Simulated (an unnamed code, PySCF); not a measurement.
# How long does CCSD(T) take for C2H6F3GaO?

C2H6F3GaO has 13 atoms, and is taken here as neutral and with spin multiplicity 1. A run at the CCSD(T)/def2-SVP level (146 basis functions) needed 44 s in the unnamed code, on 4 threads of an Arm Neoverse V2, building on an earlier run.

Neighbour distances: Ga–F 1.77 Å, Ga–O 2.04 Å, C–O 1.44 Å, C–H 1.11 Å. Single points, run with the unnamed code. Settings: no search from other starts; started from an earlier run. Each one ran with 4 threads of an Arm Neoverse V2.

| Method | Basis | Energy (hartree) | Correlation energy (hartree) | HOMO–LUMO gap (eV) | Dipole (D) | Wall time | Notes |
| --- | --- | --- | --- | --- | --- | --- | --- |
| PBE-D4 | def2-TZVP (270 functions) | −2379.00859 | – | 6.27 | – | 2.8 s |  |
| revPBE-D4 | def2-TZVP (270 functions) | −2379.49483 | – | 6.40 | – | 2.8 s |  |
| r²SCAN-D4 | def2-TZVP (270 functions) | −2379.55621 | – | 7.04 | – | 6.5 s |  |
| B3LYP-D4 | def2-TZVP (270 functions) | −2379.84106 | – | 8.41 | – | 4.8 s |  |
| PBE0-D4 | def2-TZVP (270 functions) | −2379.05694 | – | 9.03 | 5.72 | 8.0 s | also forces |
| ωB97X-V | def2-TZVP (270 functions) | −2379.44797 | – | 13.72 | – | 12 s |  |
| MP2 | def2-TZVP (270 functions) | −2377.56043 | −1.55754 | – | – | 5.0 s | 15 frozen orbitals |
| RPA@PBE | def2-TZVP (270 functions) | −2378.27922 | −2.38612 | – | – | 8.5 s | 15 frozen orbitals |
| CCSD(T) | def2-SVP (146 functions) | −2376.50398 | −1.30514 | – | – | 44 s | 15 frozen orbitals |

No ratio to PBE-D4/def2-TZVP is drawn for the higher levels, because of different settings or a start from an earlier run.

Another geometry was used too. Neighbour distances: Ga–F 1.75 Å, Ga–O 2.00 Å, C–O 1.43 Å, C–H 1.09 Å. Single points, computed with PySCF 2.14.0. Settings: density fitting. Each one ran with 2 threads of an Intel Xeon Platinum 8259CL (Cascade Lake).

| Method | Basis | Energy (hartree) | Correlation energy (hartree) | HOMO–LUMO gap (eV) | Dipole (D) | Notes |
| --- | --- | --- | --- | --- | --- | --- |
| PBE-D4 | def2-TZVPP (318 functions) | −2379.01041 | – | 6.59 | 5.74 |  |
| r²SCAN-D4 | def2-TZVPP (318 functions) | −2379.56109 | – | 7.38 | 5.86 |  |
| ωB97M-V | def2-TZVPP (318 functions) | −2379.53221 | – | 13.67 | 5.91 |  |
| B2PLYP | def2-TZVPP (318 functions) | −2379.13625 | – | – | – | 15 frozen orbitals |
| MP2 | def2-TZVPP (318 functions) | −2377.58123 | −1.57090 | – | – | 15 frozen orbitals |
| CCSD(T) | def2-SVP (146 functions) | −2376.50451 | −1.30253 | – | – | 15 frozen orbitals |

The CCSD(T)/def2-SVP (unnamed code) run was launched with `dft run in.yaml --threads 4 --pin off --events-out ev --progress --plain --max-ram 4787MiB`.

Each time is the wall time of a single run on a shared host, where other jobs can slow it. The unnamed code was a development build of December 2026, and later builds may differ in speed. Results belong to these settings; their convergence is not shown here.
